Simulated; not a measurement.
# BaCd2Ge2 at 3 levels of theory: results, times and hardware

The system is a crystal of composition BaCd2Ge2. A relaxation of cell and atoms at the r²SCAN level (5 atoms, 8×8×8 k mesh) took 2.2 min, on 2 threads of an Arm Neoverse V1.

Starting cell: 5 atoms, space group I4/mmm, edges of 6.608 Å, angles of 138.5°, 138.5° and 60.1°, 25.03 Å³ per atom. Relaxations of cell and atoms, run with an electronic-structure code. Settings: no spin polarisation.
- LDA (plane waves to 420 eV with PAW (an earlier set); 8×8×8 mesh): 66 s on 2 threads of an Arm Neoverse V1; relaxed volume 23.38 Å³/atom, no gap
- PBE (plane waves to 420 eV with PAW (an earlier set); 8×8×8 mesh): 60 s on 2 threads of an Arm Neoverse V1; relaxed volume 25.91 Å³/atom, no gap
- r²SCAN (plane waves to 500 eV with PAW (an earlier set); 8×8×8 mesh): 2.2 min on 2 threads of an Arm Neoverse V1; relaxed volume 25.17 Å³/atom, no gap
- r²SCAN (plane waves to 500 eV with PAW; 12×12×12 mesh): 12 min on 1 thread of an Arm Neoverse V1; relaxed volume 25.15 Å³/atom, no gap

No ratio to PBE is drawn for r²SCAN (8×8×8 mesh) or r²SCAN (12×12×12 mesh), since the runs differ in hardware or settings.

The r²SCAN (8×8×8 mesh) run was launched with `dft run input.yaml --threads 2 --pin off --max-ram 5632MiB --backend cpu --events-out ev --progress --plain --runs-dir out`.

Each time is the wall time of a single run on a host shared with other jobs, which makes it rough. The times of the program are those of a development build of December 2026. Results belong to these settings; their convergence is not shown here.
